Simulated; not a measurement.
# The cost of calculations on CHBCl

CHBCl has 4 atoms, and is taken here as neutral and with spin multiplicity 2. A run at the CCSD(T)/def2-TZVPP level (118 basis functions) took 9.5 s, on 2 threads of an Arm Neoverse V2.

Neighbour distances: C–Cl 1.61 Å, B–C 1.35 Å, B–H 1.17 Å. Single points, computed with an electronic-structure code. Settings: def2-TZVPP (118 functions); unrestricted. Hardware for each run: 2 threads of an Arm Neoverse V2.
- PBE-D4: 14 s; energy −523.38511 hartree
- r²SCAN-D4: 56 s; energy −523.59070 hartree
- B3LYP-D4: 15 s; energy −523.68638 hartree
- PBE0-D4: 8.5 s; energy −523.42581 hartree
- ωB97M-V: 44 s; energy −523.60945 hartree
- CCSD(T) (7 frozen orbitals): 9.5 s; energy −523.01055 hartree, correlation energy −0.46356 hartree

No ratio to PBE-D4 is drawn for the higher levels, because of different settings or searches for a lower state.

The CCSD(T) run was launched with `dft run in.yaml --threads 2 --pin off --events-out ev --progress --plain --max-ram 4352MiB`.

Each time is the wall time of a single run on a host shared with other jobs, which makes it rough. The program was a development build of December 2026, and later builds may differ in speed. Unless noted, its times include a search for a lower state from other starts. Results belong to these settings; their convergence is not shown here.
